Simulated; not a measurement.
# The cost of calculations on In3Bi2Sb

The system is a crystal of composition In3Bi2Sb. A run at the r²SCAN level (6 atoms, 8×8×8 k mesh) needed 75 s, on 2 threads of an Arm Neoverse V1. Every run below took under five minutes.

Cell: 6 atoms, space group I-4m2, edges of 10.575 Å, angles of 154.2°, 154.2° and 36.9°, 37.42 Å³ per atom. Single points with forces, stress and bands on a path, run with an electronic-structure code. Settings: an 8×8×8 k mesh; no spin polarisation. Hardware for each run: 2 threads of an Arm Neoverse V1.
- PBE (plane waves to 420 eV with PAW): 38 s; no gap, pressure 1.4 GPa, largest force 0.018 eV/Å
- r²SCAN (plane waves to 500 eV with PAW): 75 s; no gap, pressure 0.0 GPa, largest force 0.000 eV/Å

No ratio is drawn from the two times, since the runs differ in settings.

The r²SCAN run was launched with `dft run input.yaml --threads 2 --pin off --max-ram 3686MiB --backend cpu --events-out ev --progress --plain --runs-dir out`.

Times are wall-clock times, each measured once on a shared host, where other jobs can slow it. The times of the program are those of a development build of December 2026. Results belong to these settings; their convergence is not shown here.
